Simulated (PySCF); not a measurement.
# The cost of calculations on C5H10O

C5H10O (SMILES CCC=CCO) has 16 atoms, and is taken here as neutral and with spin multiplicity 1. An NMR calculation at the PBE0 level (234 basis functions) finished in 35 s in PySCF, on 1 thread of an Intel Xeon Platinum 8488C (Sapphire Rapids). Every run below took under a minute.

Neighbour distances: C–O 1.41 Å, C–C 1.32 to 1.53 Å, O–H 0.96 Å, C–H 1.08 to 1.10 Å. NMR calculations, computed with PySCF 2.14.0 (with in-house routines). Settings: density fitting.
- KT3 (6-311G**, 168 functions): 28 s on 1 thread of an Arm Neoverse V1; mean C shielding 116.0 ppm, mean H shielding 29.44 ppm, HOMO–LUMO gap 5.29 eV
- PBE0 (Sadlej pVTZ, 234 functions; also field gradients): 35 s on 1 thread of an Intel Xeon Platinum 8488C (Sapphire Rapids); mean C shielding 117.5 ppm, mean H shielding 29.12 ppm, HOMO–LUMO gap 7.24 eV

No cost ratio is given, since the runs differ in hardware and settings.

Times are wall-clock times, each measured once on a host shared with other jobs, which makes it rough. The results hold for the settings shown, and need not be converged.
